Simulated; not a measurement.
# The cost of calculations on BSi2H3O

BSi2H3O (SMILES B[SiH]=[Si]=O) has 7 atoms, and is taken here as neutral and with spin multiplicity 1. A run at the r²SCAN-D4/def2-SVP level (79 basis functions) took 1.3 s, on 2 threads of an Arm Neoverse V1.

Neighbour distances include: Si–Si 2.23 Å, Si–O 1.51 Å, B–Si 1.88 Å, Si–H 1.49 Å. Single points, run with an electronic-structure code. Each run used 2 threads of an Arm Neoverse V1.
- r²SCAN-D4 (def2-SVP, 79 functions; no search from other starts): 1.3 s; energy −680.40992 hartree
- HF (STO-3G, 31 functions): 0.12 s; energy −670.98580 hartree

No cost ratio is given, since the runs differ in settings.

The r²SCAN-D4/def2-SVP run was launched with `dft run input.yaml --threads 2 --pin off --max-ram 4350MiB --events-out events.jsonl --progress --plain --runs-dir runs`.

Each time is the wall time of a single run on a shared host, where other jobs can slow it. The times of the program are those of a development build of December 2026. Unless noted, its times include a search for a lower state from other starts. Results belong to these settings; their convergence is not shown here.
